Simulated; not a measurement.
# AlBSiH5 at 6 levels of theory: results, times and hardware

AlBSiH5 has 8 atoms, and is taken here with a charge of −1 and with spin multiplicity 1. A run at the CCSD(T)/def2-TZVPPD level (218 basis functions) needed 44 s, on 2 threads of an Arm Neoverse V2. Every run below took under a minute.

Neighbour distances include: Al–Si 2.35 Å, B–Si 2.01 Å, Si–H 1.53 Å, Al–H 1.63 Å. Single points, computed with an electronic-structure code. Settings: def2-TZVPPD (218 functions). Each run used 2 threads of an Arm Neoverse V2.

| Method | Energy (hartree) | Correlation energy (hartree) | HOMO–LUMO gap (eV) | Wall time | Notes |
| --- | --- | --- | --- | --- | --- |
| PBE-D4 | −559.44548 | – | – | 2.5 s |  |
| r²SCAN-D4 | −559.69614 | – | – | 4.2 s |  |
| B3LYP-D4 | −559.83801 | – | – | 2.9 s |  |
| PBE0-D4 | −559.49828 | – | 2.83 | 2.8 s |  |
| ωB97M-V | −559.69380 | – | – | 11 s |  |
| CCSD(T) | −558.80781 | −0.41578 | – | 44 s | 11 frozen orbitals |

With matching settings and hardware, r²SCAN-D4 took about 1.7 times as long as PBE-D4, ωB97M-V about 4.2 times and CCSD(T) about 17 times.

The CCSD(T) run was launched with `dft run in.yaml --threads 2 --pin off --events-out ev --progress --plain --max-ram 4352MiB`.

Times are wall-clock times, each measured once on a shared host, where other jobs can slow it. The times of the program are those of a development build of December 2026. Unless noted, its times include a search for a lower state from other starts. The results hold for the settings shown, and need not be converged.
